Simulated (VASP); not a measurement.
# ThNCl at 2 levels of theory: results, times and hardware

The system is a crystal of composition ThNCl. A run at the r²SCAN level (6 atoms, 6×6×4 k mesh) took 11 min in VASP, with 1 MPI rank on an Intel Xeon Platinum 8488C (Sapphire Rapids).

Starting cell: 6 atoms, space group P4/nmm, edges of 4.045, 4.045 and 6.889 Å, angles of 90°, 18.79 Å³ per atom. Relaxation of the atoms, run with VASP 6.6.1. Settings: plane waves to 520 eV with PAW (Cl, N, Th); a 6×6×4 k mesh; no spin polarisation. PBEsol took 6.0 min with 1 MPI rank on an Intel Xeon Platinum 8481C (Sapphire Rapids). Result: gap 2.26 eV.

Another cell: 6 atoms, space group P4/nmm, edges of 4.095, 4.095 and 7.049 Å, angles of 90°, 19.70 Å³ per atom. Single point with forces and stress, computed with VASP 6.6.1. Settings: plane waves to 800 eV with PAW (Cl, N, Th); a 6×6×4 k mesh; no spin polarisation. r²SCAN took 11 min with 1 MPI rank on an Intel Xeon Platinum 8488C (Sapphire Rapids). Result: gap 2.88 eV, pressure −0.6 GPa, largest force 0.025 eV/Å.

The time of r²SCAN includes a first step with PBE, which took 3.1 min.

Each step of the r²SCAN run was launched with `mpirun -np 1 vasp_std > vasp.out`.

Each time is the wall time of a single run on a host shared with other jobs, which makes it rough. Gaps are read on the k mesh, which can miss the band edges. Results belong to these settings; their convergence is not shown here.
